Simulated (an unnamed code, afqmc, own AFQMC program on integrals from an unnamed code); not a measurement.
# AlPH at 17 levels of theory: results, times and hardware

AlPH has 3 atoms, and is taken here as neutral and with spin multiplicity 2. A run at the CCSD(T)/def2-QZVPP level (170 basis functions) finished in 14 s in the unnamed code, on one NVIDIA H100 GPU and 2 threads of an AMD EPYC 7R13 (Zen 3).

Neighbour distances: Al–P 2.14 Å, Al–H 1.58 Å. The geometry need not be a minimum. Single points, computed with the unnamed code.

| Method | Basis | Energy (hartree) | Correlation energy (hartree) | Wall time | Hardware | Notes |
| --- | --- | --- | --- | --- | --- | --- |
| BLYP | 6-31G (28 functions) | −584.25480 | – | 0.96 s | 1 thread, Arm Neoverse V2 | unrestricted |
| PBE | 6-31G (28 functions) | −583.95492 | – | 0.96 s | 1 thread, Arm Neoverse V2 | unrestricted |
| r²SCAN | 6-31G (28 functions) | −584.19445 | – | 2.7 s | 1 thread, Arm Neoverse V2 | unrestricted |
| HF | 6-31G (28 functions) | −583.10939 | – | 0.30 s | 1 thread, Arm Neoverse V2 | unrestricted |
| B3LYP | 6-31G (28 functions) | −584.28846 | – | 1.3 s | 1 thread, Arm Neoverse V2 | unrestricted |
| PBE0 | 6-31G (28 functions) | −584.00274 | – | 1.1 s | 1 thread, Arm Neoverse V2 | unrestricted |
| ωB97M-V | 6-31G (28 functions) | −584.20631 | – | 5.5 s | 1 thread, Arm Neoverse V2 | unrestricted |
| B2PLYP | 6-31G (28 functions) | −583.96668 | – | 1.1 s | 1 thread, Arm Neoverse V2 | 10 frozen orbitals; unrestricted |
| MP2 | aug-cc-pVDZ (63 functions) | −583.34387 | −0.15665 | 2.2 s | 1 thread, Arm Neoverse V2 | 10 frozen orbitals; unrestricted; also forces |
| RPA@PBE | 6-31G (28 functions) | −583.25866 | −0.16645 | 1.4 s | 1 thread, Arm Neoverse V2 | 10 frozen orbitals; unrestricted |
| MRCISD+Q(3,3) | 6-31G (28 functions) | −583.20871 | – | 1.2 s | 1 thread, Arm Neoverse V2 | frozen core; restricted open-shell |
| CCSD(T) | 6-31G (28 functions) | −583.20787 | −0.09848 | 1.2 s | 1 thread, Arm Neoverse V2 | 10 frozen orbitals; unrestricted |
| CCSD(T) | def2-QZVPP (170 functions) | −583.45472 | −0.24284 | 14 s | 1 × NVIDIA H100 + 2 threads, AMD EPYC 7R13 (Zen 3) | 10 frozen orbitals; unrestricted |
| CCSDT | 6-31G (28 functions) | −584.33826 | −0.09999 | 2.9 s | 1 thread, Arm Neoverse V1 | 10 frozen orbitals; unrestricted; scalar-relativistic |
| CCSDT(Q) | 6-31G (28 functions) | −583.20955 | −0.10016 | 3.7 s | 1 thread, Arm Neoverse V2 | 10 frozen orbitals; unrestricted |
| CCSDTQ | 6-31G (28 functions) | −583.20945 | −0.10005 | 35 s | 1 thread, Arm Neoverse V2 | 10 frozen orbitals; unrestricted |
| full CI | 6-31G (28 functions) | −583.20944 | – | 87 s | 1 thread, Arm Neoverse V2 | 10 frozen orbitals; restricted open-shell |

No ratio to PBE/6-31G is drawn for the higher levels, because of different hardware or settings or searches for a lower state. ⟨S²⟩ of the unrestricted determinant reaches 0.92, against 0.75 for a pure spin state. CCSDTQ/6-31G lies 1.58 millihartree below CCSD(T)/6-31G. The T1 diagnostic reaches 0.054, so coupled cluster is less dependable here than usual.

The geometry is the same as above. Single points, computed with afqmc (an in-house AFQMC program). Settings: unrestricted; 9 correlated electrons; integrals made beforehand.

| Method | Basis | Energy (hartree) | Hardware | Notes |
| --- | --- | --- | --- | --- |
| AFQMC/HF | 6-31G (28 functions) | −583.20909 | 1 × NVIDIA H100 + 2 threads, AMD EPYC 7R13 (Zen 3) | phaseless, with the HF trial state; statistical error 0.89 millihartree |
| AFQMC/HF | cc-pVDZ (41 functions) | −583.37030 | 1 thread, AMD EPYC 7571 | phaseless, with the HF trial state; statistical error 2.14 millihartree |

The CCSD(T)/def2-QZVPP run was launched with `dft run in.yaml --threads 2 --pin off --events-out ev --progress --plain --max-ram 24576MiB --backend cuda --devices 0, --max-vram 18GiB`.

Times are wall-clock times, each measured once on a shared host, where other jobs can slow it. Other jobs may have used the GPU too. The unnamed code was a development build of December 2026, and later builds may differ in speed. Unless noted, its times include a search for a lower state from other starts. Results belong to these settings; their convergence is not shown here.
